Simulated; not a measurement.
# The cost of calculations on CH4AlBO

CH4AlBO has 8 atoms, and is taken here as neutral and with spin multiplicity 3, which need not be its ground state. A run at the PBE0/def2-TZVPD level (193 basis functions) needed 19 s, on 1 thread of an AMD EPYC 7R43 (Zen 3). Every run below took under a minute.

Neighbour distances include: Al–O 1.78 Å, Al–C 1.96 Å, Al–B 2.26 Å, B–O 1.37 Å. Single point, computed with an electronic-structure code. Settings: def2-TZVPD (193 functions); unrestricted. PBE0 took 19 s on 1 thread of an AMD EPYC 7R43 (Zen 3). Result: energy −382.69998 hartree.

Another geometry was used too. Neighbour distances include: Al–O 1.75 Å, Al–C 2.00 Å, Al–B 2.25 Å, B–O 1.36 Å. Single point, computed with an electronic-structure code. Settings: def2-SVP (80 functions); unrestricted; no search from other starts. r²SCAN-D4 took 4.8 s on 1 thread of an AMD EPYC 7R43 (Zen 3). Result: energy −382.63395 hartree.

The PBE0/def2-TZVPD run was launched with `dft run input.yaml --threads 1 --pin off --max-ram 2610MiB --events-out events.jsonl --progress --plain --runs-dir runs`.

Each time is the wall time of a single run on a host shared with other jobs, which makes it rough. The program was a development build of December 2026, and later builds may differ in speed. Unless noted, its times include a search for a lower state from other starts. The results hold for the settings shown, and need not be converged.
